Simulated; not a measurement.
The cost of calculations on GaH3

GaH3 has 4 atoms, and is taken here with a charge of +1 and with spin multiplicity 4, which need not be its ground state. A run at the RPA@PBE/cc-pVTZ level (85 basis functions) took 4.8 s, on 1 thread of an Arm Neoverse V2. Every run below took under ten seconds.

Neighbour distances: Ga–H 1.53 Å. No bond of normal length joins GaH2 and H, which come within 2.07 Å. Single points, computed with an electronic-structure code. Settings: unrestricted. Each one ran with 1 thread of an Arm Neoverse V2.

Method     Basis                   Energy (hartree)  Correlation energy (hartree)  Wall time  Notes
PBE        cc-pVTZ (85 functions)  −1925.76841       –                             3.1 s
r²SCAN     cc-pVTZ (85 functions)  −1926.05280       –                             7.5 s      also forces
HF         cc-pVTZ (85 functions)  −1924.44146       –                             3.4 s
B3LYP      cc-pVTZ (85 functions)  −1926.11464       –                             2.1 s
CAM-B3LYP  cc-pVTZ (85 functions)  −1926.16989       –                             2.8 s
r²SCANh    cc-pVTZ (85 functions)  −1926.04121       –                             7.5 s
B2PLYP     cc-pVTZ (85 functions)  −1925.63716       –                             3.7 s      14 frozen orbitals
RPA@PBE    cc-pVTZ (85 functions)  −1924.58633       −0.16903                      4.8 s      14 frozen orbitals
CCSDT(Q)   STO-3G (21 functions)   −1902.33585       −0.01836                      1.4 s      14 frozen orbitals

No ratio to PBE/cc-pVTZ is drawn for the higher levels, because of different settings or searches for a lower state.

The RPA@PBE/cc-pVTZ run was launched with:
    dft run in.yaml --threads 1 --pin off --events-out ev --progress --plain --max-ram 2393MiB

Each time is the wall time of a single run on a host shared with other jobs, which makes it rough. The program was a development build of December 2026, and later builds may differ in speed. Unless noted, its times include a search for a lower state from other starts. The results hold for the settings shown, and need not be converged.
